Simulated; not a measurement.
# SiSbH4Cl: results and run times by method

SiSbH4Cl (SMILES Cl[SiH2][SbH2]) has 7 atoms, and is taken here as neutral and with spin multiplicity 1. A run at the CCSD(T)/def2-TZVPP level (190 basis functions) finished in 82 s, on 2 threads of an Arm Neoverse V1. Every run below took under five minutes.

Neighbour distances: Si–Sb 2.57 Å, Si–Cl 2.06 Å, Sb–H 1.71 Å, Si–H 1.48 Å. Single points, computed with an electronic-structure code. Settings: core potential. Each one ran with 2 threads of an Arm Neoverse V1.

| Method | Basis | Energy (hartree) | Correlation energy (hartree) | HOMO–LUMO gap (eV) | Dipole (D) | Wall time | Notes |
| --- | --- | --- | --- | --- | --- | --- | --- |
| LDA | def2-TZVPP (190 functions) | −989.36608 | – | 4.68 | – | 1.4 s |  |
| BLYP-D4 | def2-TZVPP (190 functions) | −992.36379 | – | 4.68 | – | 2.4 s |  |
| B97M-V | def2-TZVPP (190 functions) | −992.22178 | – | 5.10 | – | 11 s |  |
| r²SCAN-D4 | def2-TZVPP (190 functions) | −992.45297 | – | 5.23 | 1.40 | 6.0 s | also forces |
| HSE06-D4 | def2-TZVPP (190 functions) | −992.13482 | – | 5.74 | – | 3.9 s |  |
| PBE0-D4 | def2-TZVPP (190 functions) | −992.15167 | – | 6.49 | – | 3.5 s |  |
| r²SCAN0-D4 | def2-TZVPP (190 functions) | −992.41610 | – | 6.80 | – | 7.0 s |  |
| PBE-QIDH | def2-TZVPP (190 functions) | −991.77743 | – | – | – | 6.5 s | 14 frozen orbitals |
| MP2 | def2-QZVPP (342 functions) | −991.05231 | −0.94041 | – | – | 17 s | 14 frozen orbitals |
| RPA@PBE | def2-TZVPP (190 functions) | −991.11298 | −1.07204 | – | – | 6.5 s | 14 frozen orbitals |
| CCSD(T) | def2-TZVPP (190 functions) | −990.81865 | −0.73046 | – | – | 82 s | 14 frozen orbitals |

At the same numerical settings on the same kind of machine, PBE-QIDH/def2-TZVPP took about 4.5 times as long as LDA/def2-TZVPP, RPA@PBE/def2-TZVPP about 4.5 times and CCSD(T)/def2-TZVPP about 57 times. No ratio to LDA/def2-TZVPP is drawn for r²SCAN-D4/def2-TZVPP or MP2/def2-QZVPP, since the runs differ in settings.

The CCSD(T)/def2-TZVPP run was launched with `dft run in.yaml --threads 2 --pin off --events-out ev --progress --plain --max-ram 4352MiB`.

Each time is the wall time of a single run on a host shared with other jobs, which makes it rough. The program was a development build of December 2026, and later builds may differ in speed. Unless noted, its times include a search for a lower state from other starts. Results belong to these settings; their convergence is not shown here.
